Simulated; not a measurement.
# Timings for B4PbO2: PBE, PBE0 and more

B4PbO2 has 7 atoms, and is taken here as neutral and with spin multiplicity 1. A run at the PBE0-D4/def2-SVPD level (158 basis functions) finished in 3.7 s, on 4 threads of an Intel Xeon at 2.5 GHz (Skylake/Cascade Lake). Every run below took under a minute.

Neighbour distances: Pb–O 2.45 Å, B–Pb 2.30 to 2.50 Å, B–O 1.21 to 1.26 Å, B–B 1.49 to 1.74 Å. Single points, computed with an electronic-structure code. Settings: core potential. Each run used 4 threads of an Intel Xeon at 2.5 GHz (Skylake/Cascade Lake).

| Method | Basis | Energy (hartree) | Wall time | Notes |
| --- | --- | --- | --- | --- |
| LDA | def2-TZVPPD | −440.46365 | 4.0 s |  |
| PBE-D4 | def2-TZVPPD | −442.60810 | 6.6 s |  |
| r²SCAN-D4 | def2-TZVPPD | −442.82666 | 11 s |  |
| B3LYP-D4 | def2-TZVPPD | −442.95774 | 12 s |  |
| PBE0-D4 | def2-SVPD (158 functions) | −442.29633 | 3.7 s |  |
| ωB97M-V | def2-TZVPPD | −442.72032 | 27 s |  |
| B2PLYP | def2-TZVPPD | −442.45781 | 29 s | 10 frozen orbitals |

With matching settings and hardware, r²SCAN-D4/def2-TZVPPD took about 1.7 times as long as PBE-D4/def2-TZVPPD, ωB97M-V/def2-TZVPPD about 4.1 times and B2PLYP/def2-TZVPPD about 4.4 times. No ratio to PBE-D4/def2-TZVPPD is drawn for PBE0-D4/def2-SVPD, since the runs differ in settings.

The PBE0-D4/def2-SVPD run was launched with `dft run input.yaml --threads 4 --pin off --max-ram 10240MiB --backend cpu --events-out ev --progress --plain --runs-dir out`.

Times are wall-clock times, each measured once on a shared host, where other jobs can slow it. The program was a development build of December 2026, and later builds may differ in speed. Unless noted, its times include a search for a lower state from other starts. The results hold for the settings shown, and need not be converged.
